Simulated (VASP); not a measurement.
# AuTl at 2 levels of theory: results, times and hardware

The system is a crystal of composition AuTl. A relaxation of cell and atoms at the r²SCAN level (2 atoms, 10×10×10 k mesh) needed 11 min in VASP, with 1 MPI rank on an AMD EPYC 7R13 (Zen 3).

Starting cell: 2 atoms, space group Pm-3m, edges of 3.469 Å, angles of 90°, 20.88 Å³ per atom. Relaxation of cell and atoms, run with VASP 6.6.1. Settings: plane waves to 550 eV with PAW (Au, Tl_d); a 10×10×10 k mesh; no spin polarisation. r²SCAN took 11 min with 1 MPI rank on an AMD EPYC 7R13 (Zen 3). Result: relaxed volume 23.60 Å³/atom, no gap.

The time of r²SCAN includes a first relaxation with PBE, which took 80 s. A busy host probably lengthened the run of r²SCAN.

Another cell: 2 atoms, space group Pm-3m, edges of 3.646 Å, angles of 90°, 24.23 Å³ per atom. Single point, run with VASP 6.6.1. Settings: plane waves to 520 eV with PAW (Au, Tl_d); a 12×12×12 k mesh; no spin polarisation. PBE took 21 s with 1 MPI rank on an Intel Xeon 6975P-C (Granite Rapids). Result: no gap, pressure −0.1 GPa.

Each step of the r²SCAN run was launched with `mpirun -np 1 vasp_std > vasp.out`.

Each time is the wall time of a single run on a shared host, where other jobs can slow it. The results hold for the settings shown, and need not be converged.
